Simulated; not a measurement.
# CH2ClMg: results and run times by method

CH2ClMg has 5 atoms, and is taken here with a charge of +1 and with spin multiplicity 1. A run at the CCSD(T)/def2-TZVPP level (133 basis functions) finished in 11 s, on 2 threads of an Arm Neoverse V2.

Neighbour distances: Mg–Cl 2.37 Å, C–Cl 1.89 Å, Mg–C 2.02 Å, C–H 1.09 Å. Single points, run with an electronic-structure code. Settings: def2-TZVPP (133 functions). Hardware for each run: 2 threads of an Arm Neoverse V2.
- PBE-D4: 1.0 s; energy −698.95959 hartree
- r²SCAN-D4: 2.4 s; energy −699.24234 hartree
- B3LYP-D4: 1.4 s; energy −699.36140 hartree
- PBE0-D4: 1.4 s; energy −699.01807 hartree, HOMO–LUMO gap 3.81 eV
- ωB97M-V: 5.5 s; energy −699.26798 hartree
- CCSD(T) (7 frozen orbitals): 11 s; energy −698.48796 hartree, correlation energy −0.59444 hartree

On like hardware and at like settings, r²SCAN-D4 took about 2.4 times as long as PBE-D4, ωB97M-V about 5.5 times and CCSD(T) about 11 times.

The CCSD(T) run was launched with `dft run in.yaml --threads 2 --pin off --events-out ev --progress --plain --max-ram 4352MiB`.

Times are wall-clock times, each measured once on a shared host, where other jobs can slow it. The times of the program are those of a development build of December 2026. Unless noted, its times include a search for a lower state from other starts. Results belong to these settings; their convergence is not shown here.
